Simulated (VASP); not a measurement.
# Timings for K2TlBiS4: revPBE and r²SCAN

The system is a supercell of composition K2TlBiS4 with a charge of −1 per cell. A run at the r²SCAN level (8 atoms, 3×5×3 shifted k mesh) finished in 24 min in VASP, with 1 MPI rank on an AMD EPYC (Zen 5).

Cell: 8 atoms, edges of 7.093, 4.108 and 7.713 Å, angles of 75.3°, 99.1° and 89.8°, 26.80 Å³ per atom. Single points with forces, stress and populations, computed with VASP 6.6.1. Settings: a 3×5×3 shifted k mesh; spin-polarised.
- revPBE (plane waves to 400 eV with PAW (Bi_d, K_sv, S, Tl_d); also fields on a grid): 4.5 min with 1 MPI rank on an Intel Xeon Platinum 8488C (Sapphire Rapids); no gap, largest force 1.236 eV/Å
- r²SCAN (plane waves to 520 eV with PAW (Bi_d, K_sv, S, Tl_d)): 24 min with 1 MPI rank on an AMD EPYC (Zen 5); no gap, largest force 1.189 eV/Å

No ratio is drawn from the two times, since the runs differ in hardware and settings. The forces show that the atoms are well away from equilibrium. The time of r²SCAN includes a first step with PBE, which took 5.8 min. A busy host probably lengthened the run of revPBE.

Each step of the r²SCAN run was launched with `mpirun -np 1 vasp_std > vasp.out`.

Each time is the wall time of a single run on a host shared with other jobs, which makes it rough. The results hold for the settings shown, and need not be converged.
